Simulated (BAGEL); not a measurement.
# What HF and B3LYP cost for C2H3BClF

C2H3BClF (SMILES BC(F)=CCl) has 8 atoms, and is taken here as neutral and with spin multiplicity 1. A run at the B3LYP/6-31G* level (80 basis functions) finished in 7.5 s in BAGEL, on 1 thread of an Arm Neoverse V2.

Neighbour distances include: C–Cl 1.69 Å, C–F 1.37 Å, C–C 1.35 Å, B–C 1.54 Å. Single points, computed with BAGEL 1.2.2. Settings: 6-31G* (80 functions); density fitting with qzvpp-jkfit. Each run used 1 thread of an Arm Neoverse V2.

| Method | Energy (hartree) | HOMO–LUMO gap (eV) | Dipole (D) | Wall time |
| --- | --- | --- | --- | --- |
| HF | −661.02801 | 11.38 | 0.62 | 1.6 s |
| B3LYP | −662.84640 | 4.67 | 0.83 | 7.5 s |
| PBE0 | −662.45043 | 5.08 | 0.80 | 7.2 s |

No ratio to HF is drawn for B3LYP or PBE0, because of a very short run.

The B3LYP run was launched with `BAGEL_NUM_THREADS=1 BAGEL input.json > input.out`.

Times are wall-clock times, each measured once on a host shared with other jobs, which makes it rough. Results belong to these settings; their convergence is not shown here.
